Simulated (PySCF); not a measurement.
# C8H12: results and run times by method

C8H12 (SMILES CC(C)C1=CCC=C1) has 20 atoms, and is taken here as neutral and with spin multiplicity 1. An NMR calculation at the PBE0/pcSseg-0 level (96 basis functions) took 16 s in PySCF, on 1 thread of an Intel Xeon at 2.7 GHz. Every run below took under a minute.

Neighbour distances: C–C 1.34 to 1.53 Å, C–H 1.07 to 1.10 Å. NMR calculations, run with PySCF 2.14.0 (with in-house routines). Settings: density fitting. Hardware for each run: 1 thread of an Intel Xeon at 2.7 GHz.
- KT3 (pcSseg-1, 196 functions): 55 s; mean C shielding 102.8 ppm, mean H shielding 28.81 ppm, HOMO–LUMO gap 3.91 eV
- PBE0 (pcSseg-0, 96 functions): 16 s; mean C shielding 104.8 ppm, mean H shielding 30.33 ppm, HOMO–LUMO gap 6.03 eV

No ratio is drawn from the two times, since the runs differ in settings.

Each time is the wall time of a single run on a shared host, where other jobs can slow it. The results hold for the settings shown, and need not be converged.
